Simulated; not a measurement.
# SbAs2P at 3 levels of theory: results, times and hardware

SbAs2P has 4 atoms, and is taken here with a charge of +1 and with spin multiplicity 2. A run at the PBE0-D4/def2-TZVP level (183 basis functions) needed 28 s, on 4 threads of an Intel Xeon at 2.5 GHz, building on an earlier run. Every run below took under a minute.

Neighbour distances: Sb–As 2.63 Å, Sb–P 2.55 Å, As–As 2.44 Å, As–P 2.35 Å. Single points, run with an electronic-structure code. Settings: def2-TZVP (183 functions); unrestricted; no search from other starts; core potential; started from an earlier run. Each one ran with 4 threads of an Intel Xeon at 2.5 GHz.

| Method | Energy (hartree) | Wall time |
| --- | --- | --- |
| PBE-D4 | −5052.36243 | 18 s |
| r²SCAN-D4 | −5053.21958 | 45 s |
| PBE0-D4 | −5052.51154 | 28 s |

No ratio to PBE-D4 is drawn for r²SCAN-D4 or PBE0-D4, because of a start from an earlier run.

The PBE0-D4 run was launched with `dft run in.yaml --threads 4 --pin off --events-out ev --progress --plain --max-ram 3916MiB`.

Times are wall-clock times, each measured once on a host shared with other jobs, which makes it rough. The times of the program are those of a development build of December 2026. Results belong to these settings; their convergence is not shown here.
